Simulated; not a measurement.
# GaSi2H7O3 at 3 levels of theory: results, times and hardware

GaSi2H7O3 (SMILES O[SiH](O[SiH3])[O][GaH2]) has 13 atoms, and is taken here as neutral and with spin multiplicity 1. A run at the CCSD(T)/def2-SVP level (145 basis functions) took 61 s, on 2 threads of an Arm Neoverse V1. Every run below took under five minutes.

Neighbour distances include: Ga–O 1.81 Å, Si–O 1.63 to 1.68 Å, Ga–H 1.56 Å, Si–H 1.48 to 1.53 Å. Single points, run with an electronic-structure code. Hardware for each run: 2 threads of an Arm Neoverse V1.
- MP2 (def2-TZVPP, 323 functions; 22 frozen orbitals): 19 s; energy −2731.32716 hartree, correlation energy −1.18742 hartree
- CCSD(T) (def2-SVP, 145 functions; 22 frozen orbitals): 61 s; energy −2730.40261 hartree, correlation energy −1.02585 hartree

No ratio is drawn from the two times, since the runs differ in settings.

Another geometry was used too. Neighbour distances include: Ga–O 1.75 Å, Si–O 1.61 to 1.63 Å, Ga–H 1.55 Å, Si–H 1.45 to 1.51 Å. Single point, run with an electronic-structure code. Settings: def2-SVP (145 functions); no search from other starts. r²SCAN-D4 took 4.2 s on 2 threads of an Arm Neoverse V1. Result: energy −2733.12859 hartree, HOMO–LUMO gap 5.28 eV.

The CCSD(T)/def2-SVP run was launched with `dft run input.yaml --threads 2 --pin off --max-ram 6090MiB --events-out events.jsonl --progress --plain --runs-dir runs`.

Times are wall-clock times, each measured once on a host shared with other jobs, which makes it rough. The times of the program are those of a development build of December 2026. Unless noted, its times include a search for a lower state from other starts. Results belong to these settings; their convergence is not shown here.
